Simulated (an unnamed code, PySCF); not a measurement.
CH7NO2Si: results and run times by method

CH7NO2Si has 12 atoms, and is taken here as neutral and with spin multiplicity 1. A run at the CCSD(T)/def2-TZVPP level (264 basis functions) needed 1.9 min in the unnamed code, on 8 threads of an Arm Neoverse V1.

Neighbour distances include: Si–O 1.69 to 1.71 Å, Si–N 2.07 Å, C–N 1.47 Å, O–H 0.96 Å. The geometry need not be a minimum. Single points, run with the unnamed code. Each run used 8 threads of an Arm Neoverse V1.

Method     Basis                       Energy (hartree)  Correlation energy (hartree)  HOMO–LUMO gap (eV)  Wall time  Notes
BLYP-D4    def2-TZVPP (264 functions)  −537.15672        –                             –                   1.2 s
PBE-D4     def2-TZVPP (264 functions)  −536.78137        –                             –                   1.2 s
B97M-V     def2-TZVPP (264 functions)  −537.07493        –                             –                   4.9 s
r²SCAN-D4  def2-TZVPP (264 functions)  −537.05024        –                             –                   2.6 s
HF         STO-3G (36 functions)       −528.50305        –                             –                   0.10 s
B3LYP-D4   def2-TZVPP (264 functions)  −537.24785        –                             –                   1.5 s
PBE0-D4    def2-TZVPP (264 functions)  −536.81601        –                             5.80                1.6 s
ωB97M-V    def2-TZVPP (264 functions)  −537.09870        –                             –                   4.6 s
PBE-QIDH   def2-TZVPP (264 functions)  −536.69281        –                             –                   3.4 s      9 frozen orbitals
MP2        def2-QZVPP (508 functions)  −536.33963        −1.07500                      –                   14 s       9 frozen orbitals
RPA@PBE    def2-TZVPP (264 functions)  −536.77854        −1.59556                      –                   3.7 s      9 frozen orbitals
CCSD(T)    def2-TZVPP (264 functions)  −536.31512        −1.07198                      –                   1.9 min    9 frozen orbitals

With matching settings and hardware, PBE-QIDH/def2-TZVPP took about 2.8 times as long as PBE-D4/def2-TZVPP, RPA@PBE/def2-TZVPP about 3.1 times and CCSD(T)/def2-TZVPP about 93 times. No ratio to PBE-D4/def2-TZVPP is drawn for MP2/def2-QZVPP, since the runs differ in settings.

Another geometry was used too. Neighbour distances include: Si–O 1.66 to 1.67 Å, Si–N 1.71 Å, C–N 1.44 Å, Si–H 1.49 Å. NMR calculations, run with PySCF 2.14.0 (with in-house routines). Settings: pcSseg-2 (285 functions); density fitting. Hardware for each run: 1 thread of an Arm Neoverse V1.

Method  Mean C shielding (ppm)  Mean H shielding (ppm)  HOMO–LUMO gap (eV)
PBE     150.0                   28.79                   5.30
B3LYP   150.1                   29.06                   6.89

The CCSD(T)/def2-TZVPP run was launched with:
    dft run in.yaml --threads 8 --pin off --events-out ev --progress --plain --max-ram 19148MiB

Times are wall-clock times, each measured once on a shared host, where other jobs can slow it. The times of the unnamed code are those of a development build of December 2026. Unless noted, its times include a search for a lower state from other starts. Results belong to these settings; their convergence is not shown here.
